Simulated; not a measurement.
# What r²SCAN and CCSD(T) cost for CH6FNSi3

CH6FNSi3 (SMILES N#C[SiH]([SiH3])[SiH2]F) has 12 atoms, and is taken here as neutral and with spin multiplicity 1. A run at the CCSD(T)/def2-SVP level (126 basis functions) finished in 9.3 s, on 2 threads of an Intel Xeon 6975P-C (Granite Rapids). Every run below took under a minute.

Neighbour distances include: Si–Si 2.35 to 2.36 Å, Si–F 1.64 Å, Si–C 1.86 Å, C–N 1.16 Å. Single points, run with an electronic-structure code. Hardware for each run: 2 threads of an Intel Xeon 6975P-C (Granite Rapids).

| Method | Basis | Energy (hartree) | Correlation energy (hartree) | Wall time | Notes |
| --- | --- | --- | --- | --- | --- |
| MP2 | def2-TZVPP (303 functions) | −1063.17071 | −0.94982 | 13 s | 18 frozen orbitals |
| CCSD(T) | def2-SVP (126 functions) | −1062.50829 | −0.83966 | 9.3 s | 18 frozen orbitals |

No cost ratio is given, since the runs differ in settings.

Another geometry was used too. Neighbour distances include: Si–Si 2.32 to 2.33 Å, Si–F 1.62 Å, Si–C 1.87 Å, C–N 1.15 Å. Single point, computed with an electronic-structure code. Settings: def2-SVP (126 functions); no search from other starts. r²SCAN-D4 took 1.8 s on 2 threads of an Intel Xeon 6975P-C (Granite Rapids). Result: energy −1064.21422 hartree, HOMO–LUMO gap 5.73 eV.

The CCSD(T)/def2-SVP run was launched with `dft run input.yaml --threads 2 --pin off --max-ram 5220MiB --events-out events.jsonl --progress --plain --runs-dir runs`.

Times are wall-clock times, each measured once on a shared host, where other jobs can slow it. The times of the program are those of a development build of December 2026. Unless noted, its times include a search for a lower state from other starts. The results hold for the settings shown, and need not be converged.
